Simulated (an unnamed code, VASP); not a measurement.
# Timings for Ga7P7: r²SCAN

The system is a slab of composition Ga7P7. A relaxation of the atoms at the r²SCAN level (14 atoms, 7×5×1 k mesh) took 5.3 min in the unnamed code, on 2 threads of an Intel Xeon Platinum 8375C (Ice Lake).

Starting cell: 14 atoms, edges of 3.854, 5.450 and 26.562 Å, angles of 90°. Relaxation of the atoms, computed with the unnamed code. Further output: fields on a grid. Settings: plane waves to 500 eV with PAW; a 7×5×1 k mesh; no spin polarisation. r²SCAN took 5.3 min on 2 threads of an Intel Xeon Platinum 8375C (Ice Lake). Result: gap 1.36 eV.

Another structure of this composition, at the start: 14 atoms, edges of 3.844, 5.437 and 26.533 Å, angles of 90°. Relaxation of the atoms, computed with VASP 6.6.1. Settings: plane waves to 520 eV with PAW (Ga_d, P); a 7×5×1 k mesh; no spin polarisation; PBEsol. Result: gap 0.98 eV.

The r²SCAN run was launched with `dft run input.yaml --threads 2 --pin off --max-ram 5120MiB --backend cpu --events-out ev --progress --plain --runs-dir out`.

Times are wall-clock times, each measured once on a host shared with other jobs, which makes it rough. The unnamed code was a development build of December 2026, and later builds may differ in speed. Gaps lie between the cell's highest filled and lowest empty level on the k mesh. The results hold for the settings shown, and need not be converged.
